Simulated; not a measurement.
# The cost of calculations on InSiH7O4

InSiH7O4 has 13 atoms, and is taken here as neutral and with spin multiplicity 1. A run at the CCSD(T)/def2-SVP level (135 basis functions) needed 29 s, on 4 threads of an Intel Xeon at 2.7 GHz. Every run below took under a minute.

Neighbour distances: In–O 1.98 to 2.18 Å, Si–O 1.75 to 2.04 Å, Si–H 1.48 to 1.52 Å, O–H 0.96 Å. Single points, computed with an electronic-structure code. Settings: core potential. Each one ran with 4 threads of an Intel Xeon at 2.7 GHz.

| Method | Basis | Energy (hartree) | Correlation energy (hartree) | HOMO–LUMO gap (eV) | Dipole (D) | Wall time | Notes |
| --- | --- | --- | --- | --- | --- | --- | --- |
| LDA | def2-TZVPP (314 functions) | −781.32444 | – | 3.63 | – | 4.1 s |  |
| revPBE-D4 | def2-TZVPP (314 functions) | −784.89285 | – | 3.95 | – | 4.8 s |  |
| B97M-V | def2-TZVPP (314 functions) | −784.82142 | – | 4.34 | – | 13 s |  |
| r²SCAN-D4 | def2-TZVPP (314 functions) | −784.88972 | – | 4.44 | 2.80 | 8.0 s | also forces |
| HSE06-D4 | def2-TZVPP (314 functions) | −784.52252 | – | 5.32 | – | 6.0 s |  |
| PBE0-D4 | def2-TZVPP (314 functions) | −784.54487 | – | 6.09 | – | 6.0 s |  |
| r²SCAN0-D4 | def2-TZVPP (314 functions) | −784.80221 | – | 6.46 | – | 7.0 s |  |
| PBE-QIDH | def2-TZVPP (314 functions) | −784.21859 | – | – | – | 12 s | 13 frozen orbitals |
| MP2 | def2-TZVPP (314 functions) | −783.32881 | −1.41040 | – | – | 10 s | 13 frozen orbitals |
| RPA@PBE | def2-TZVPP (314 functions) | −783.97880 | −2.16000 | – | – | 22 s | 13 frozen orbitals |
| CCSD(T) | def2-SVP (135 functions) | −782.44357 | −1.03069 | – | – | 29 s | 13 frozen orbitals |

On like hardware and at like settings, PBE-QIDH/def2-TZVPP took about 2.9 times as long as LDA/def2-TZVPP, MP2/def2-TZVPP about 2.4 times and RPA@PBE/def2-TZVPP about 5.3 times. No ratio to LDA/def2-TZVPP is drawn for r²SCAN-D4/def2-TZVPP or CCSD(T)/def2-SVP, since the runs differ in settings.

The CCSD(T)/def2-SVP run was launched with `dft run in.yaml --threads 4 --pin off --events-out ev --progress --plain --max-ram 11315MiB`.

Times are wall-clock times, each measured once on a shared host, where other jobs can slow it. The times of the program are those of a development build of December 2026. Unless noted, its times include a search for a lower state from other starts. Results belong to these settings; their convergence is not shown here.
